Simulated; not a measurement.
# What PBE0 and CCSD(T) cost for InGaGeH3Cl

InGaGeH3Cl has 7 atoms, and is taken here as neutral and with spin multiplicity 1. A run at the CCSD(T)/def2-SVP level (123 basis functions) took 27 s, on 2 threads of an Intel Xeon Platinum 8488C (Sapphire Rapids).

Neighbour distances include: In–Ge 3.09 Å, In–Cl 2.75 Å, Ga–Ge 2.94 Å, Ga–Cl 2.46 Å. Single points, computed with an electronic-structure code. Settings: core potential. Hardware for each run: 2 threads of an Intel Xeon Platinum 8488C (Sapphire Rapids).

| Method | Basis | Energy (hartree) | Correlation energy (hartree) | HOMO–LUMO gap (eV) | Dipole (D) | Wall time | Notes |
| --- | --- | --- | --- | --- | --- | --- | --- |
| PBE0 | def2-TZVPD (237 functions) | −4653.42896 | – | 3.77 | 1.22 | 17 s | also forces |
| MP2 | def2-TZVPP (230 functions) | −4650.10356 | −0.94110 | – | – | 12 s | 27 frozen orbitals |
| CCSD(T) | def2-SVP (123 functions) | −4649.18214 | −0.69333 | – | – | 27 s | 27 frozen orbitals |

No ratio to PBE0/def2-TZVPD is drawn for MP2/def2-TZVPP or CCSD(T)/def2-SVP, since the runs differ in settings.

The CCSD(T)/def2-SVP run was launched with `dft run input.yaml --threads 2 --pin off --max-ram 4350MiB --events-out events.jsonl --progress --plain --runs-dir runs`.

Times are wall-clock times, each measured once on a shared host, where other jobs can slow it. The program was a development build of December 2026, and later builds may differ in speed. Unless noted, its times include a search for a lower state from other starts. The results hold for the settings shown, and need not be converged.
